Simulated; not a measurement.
# How long does r²SCAN take for Si2NHClF2?

Si2NHClF2 (SMILES F[Si](F)=[N+]=[SiH]Cl) has 7 atoms, and is taken here with a charge of +1 and with spin multiplicity 1. A run at the r²SCAN-D4/def2-SVP level (101 basis functions) needed 3.0 s, on 1 thread of an Intel Xeon Platinum 8259CL (Cascade Lake). Every run below took under ten seconds.

Neighbour distances: Si–Cl 1.94 Å, Si–F 1.56 Å, Si–N 1.62 to 1.66 Å, Si–H 1.44 Å. Single points, computed with an electronic-structure code. Hardware for each run: 1 thread of an Intel Xeon Platinum 8259CL (Cascade Lake).

| Method | Basis | Energy (hartree) | HOMO–LUMO gap (eV) | Wall time | Notes |
| --- | --- | --- | --- | --- | --- |
| r²SCAN-D4 | def2-SVP (101 functions) | −1293.37592 | 5.01 | 3.0 s | no search from other starts |
| HF | STO-3G (43 functions) | −1276.03760 | – | 0.46 s |  |

No ratio is drawn from the two times, since the runs differ in settings.

The r²SCAN-D4/def2-SVP run was launched with `dft run input.yaml --threads 1 --pin off --max-ram 2610MiB --events-out events.jsonl --progress --plain --runs-dir runs`.

Times are wall-clock times, each measured once on a shared host, where other jobs can slow it. The times of the program are those of a development build of December 2026. Unless noted, its times include a search for a lower state from other starts. The results hold for the settings shown, and need not be converged.
